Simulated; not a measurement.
# The cost of calculations on BGeH4F

BGeH4F (SMILES F[BH][GeH3]) has 7 atoms, and is taken here as neutral and with spin multiplicity 1. A run at the CCSD/aug-cc-pVDZ level (118 basis functions) took 47 s, on 1 thread of an Arm Neoverse V2. Every run below took under a minute.

Neighbour distances: B–Ge 2.08 Å, B–F 1.32 Å, Ge–H 1.54 Å, B–H 1.20 Å. Single points, computed with an electronic-structure code. Hardware for each run: 1 thread of an Arm Neoverse V2.

| Method | Basis | Energy (hartree) | Correlation energy (hartree) | HOMO–LUMO gap (eV) | Wall time | Notes |
| --- | --- | --- | --- | --- | --- | --- |
| PBE | aug-cc-pVDZ (118 functions) | −2203.63497 | – | 4.09 | 14 s |  |
| revPBE | aug-cc-pVDZ (118 functions) | −2203.89576 | – | 4.16 | 14 s |  |
| r²SCAN | aug-cc-pVDZ (118 functions) | −2204.02512 | – | 4.72 | 25 s |  |
| HF | aug-cc-pVDZ (118 functions) | −2201.82268 | – | 12.24 | 6.9 s |  |
| B3LYP | 6-31G* (73 functions) | −2203.88974 | – | 6.18 | 6.0 s |  |
| MP2 | aug-cc-pVDZ (118 functions) | −2202.23895 | −0.41627 | – | 8.4 s | 11 frozen orbitals |
| CCSD | aug-cc-pVDZ (118 functions) | −2202.27669 | −0.45401 | – | 47 s | 11 frozen orbitals |

On like hardware and at like settings, r²SCAN/aug-cc-pVDZ took about 1.8 times as long as PBE/aug-cc-pVDZ. No ratio to PBE/aug-cc-pVDZ is drawn for B3LYP/6-31G*, MP2/aug-cc-pVDZ or CCSD/aug-cc-pVDZ, since the runs differ in settings. MP2/aug-cc-pVDZ gives 92 % of the correlation energy of CCSD/aug-cc-pVDZ.

The CCSD/aug-cc-pVDZ run was launched with `dft run in.yaml --threads 1 --pin off --max-ram 2610MiB --events-out events.jsonl --progress --plain --runs-dir runs`.

Each time is the wall time of a single run on a shared host, where other jobs can slow it. The times of the program are those of a development build of December 2026. Unless noted, its times include a search for a lower state from other starts. The results hold for the settings shown, and need not be converged.
